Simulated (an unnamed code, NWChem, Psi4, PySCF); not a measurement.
# MgHCl: results and run times by method

MgHCl (SMILES [MgH][Cl]) has 3 atoms, and is taken here as neutral and with spin multiplicity 1.

Neighbour distances: Mg–Cl 2.19 Å, Mg–H 1.69 Å. Single points, computed with the unnamed code. Settings: STO-3G (19 functions). Each one ran with 1 thread of an Arm Neoverse V1.

| Method | Energy (hartree) | Correlation energy (hartree) | Wall time | Notes |
| --- | --- | --- | --- | --- |
| PBE | −653.08000 | – | 0.97 s |  |
| SVWN5 | −650.90738 | – | 0.60 s |  |
| r²SCAN | −653.38773 | – | 2.4 s |  |
| HF | −652.35893 | – | 0.10 s |  |
| HSE06 | −653.17405 | – | 1.1 s |  |
| PBE0 | −653.18669 | – | 0.91 s |  |
| ωB97M-V | −653.49146 | – | 13 s |  |
| B2PLYP | −653.14491 | – | 1.2 s | 6 frozen orbitals |
| MP2 | −652.39648 | −0.03755 | 0.10 s | 6 frozen orbitals |
| RPA@PBE | −652.43419 | −0.08732 | 1.3 s | 6 frozen orbitals |
| CCSD(T) | −652.40603 | −0.04710 | 0.20 s | 6 frozen orbitals |
| CCSDT | −652.40605 | −0.04712 | 0.44 s | 6 frozen orbitals |
| CCSDT(Q) | −652.40606 | −0.04712 | 0.68 s | 6 frozen orbitals |
| CCSDTQ | −652.40606 | −0.04713 | 14 s | 6 frozen orbitals |
| full CI | −652.40605 | – | 0.97 s | 6 frozen orbitals |

On like hardware and at like settings, B2PLYP took about 1.1 times as long as HSE06, and RPA@PBE about 1.2 times. No ratio to HSE06 is drawn for the other higher levels, because of different settings or a very short run.

The geometry is the same as above. Single points, computed with PySCF 2.14.0. Settings: STO-3G (19 functions).

| Method | Energy (hartree) | Correlation energy (hartree) | HOMO–LUMO gap (eV) | Dipole (D) | Notes |
| --- | --- | --- | --- | --- | --- |
| PBE | −653.08000 | – | 7.51 | 2.94 |  |
| r²SCAN | −653.38769 | – | 8.37 | 3.01 |  |
| HF | −652.35893 | – | 17.71 | 3.17 | also forces |
| PBE0 | −653.18669 | – | 10.15 | 3.07 |  |
| B2PLYP | −653.14491 | – | – | – | 6 frozen orbitals |
| MP2 | −652.39648 | −0.03755 | – | – | 6 frozen orbitals |
| CISD | −652.40419 | −0.04526 | – | – | 6 frozen orbitals |
| CCSD(T) | −652.40603 | −0.04710 | – | – | 6 frozen orbitals |
| CCSDT(Q) | −652.40606 | −0.04712 | – | – | 6 frozen orbitals |

At the same numerical settings on the same kind of machine, CCSDT(Q) took about as long as B2PLYP. No ratio to B2PLYP is drawn for MP2, CISD or CCSD(T), because of a very short run.

The geometry is the same as above. Single points, computed with NWChem 7.3.0.

| Method | Basis | Energy (hartree) | Correlation energy (hartree) | HOMO–LUMO gap (eV) | Dipole (D) | Notes |
| --- | --- | --- | --- | --- | --- | --- |
| PBE | def2-TZVP (75 functions) | −660.63094 | – | 5.40 | 1.50 | also forces |
| r²SCAN-D3(BJ) | def2-SVP | −660.66506 | – | – | – |  |
| ωB97X | 6-311++G(3df,3pd) (112 functions) | −660.94713 | – | – | 1.56 |  |
| MP2 | pcseg-1 (33 functions) | −659.85039 | −0.16060 | – | – | 6 frozen orbitals |
| CCSD | 6-311+G** (66 functions) | −660.06907 | −0.30495 | – | – | 6 frozen orbitals |

No ratio to PBE/def2-TZVP is drawn for the higher levels, since the runs differ in hardware or settings.

The geometry is the same as above. Single points, computed with Psi4 1.11.

| Method | Basis | Energy (hartree) | Correlation energy (hartree) | HOMO–LUMO gap (eV) | Dipole (D) | Notes |
| --- | --- | --- | --- | --- | --- | --- |
| HF | def2-SVP (41 functions) | −659.53966 | – | 12.51 | 1.50 | also forces |
| PBE0 | def2-SVP (41 functions) | −660.46031 | – | 7.41 | 1.45 |  |
| CISD | 6-311+G* (63 functions) | −659.93810 | −0.17486 | – | – | 10 frozen orbitals; density fitting |
| CCSD(T) | aug-cc-pVDZ-DK (63 functions) | −661.68759 | −0.21006 | – | – | -1 frozen orbital; DKH2; density fitting; density fitting for correlation; also forces |

No ratio to HF/def2-SVP is drawn for PBE0/def2-SVP, CISD/6-311+G* or CCSD(T)/aug-cc-pVDZ-DK, since the runs differ in hardware or settings.

The CCSD(T)/aug-cc-pVDZ-DK run was launched with `psi4 job.inp job.out -n 1`.

Times are wall-clock times, each measured once on a host shared with other jobs, which makes it rough. The unnamed code was a development build of December 2026, and later builds may differ in speed. Unless noted, its times include a search for a lower state from other starts. Results belong to these settings; their convergence is not shown here.
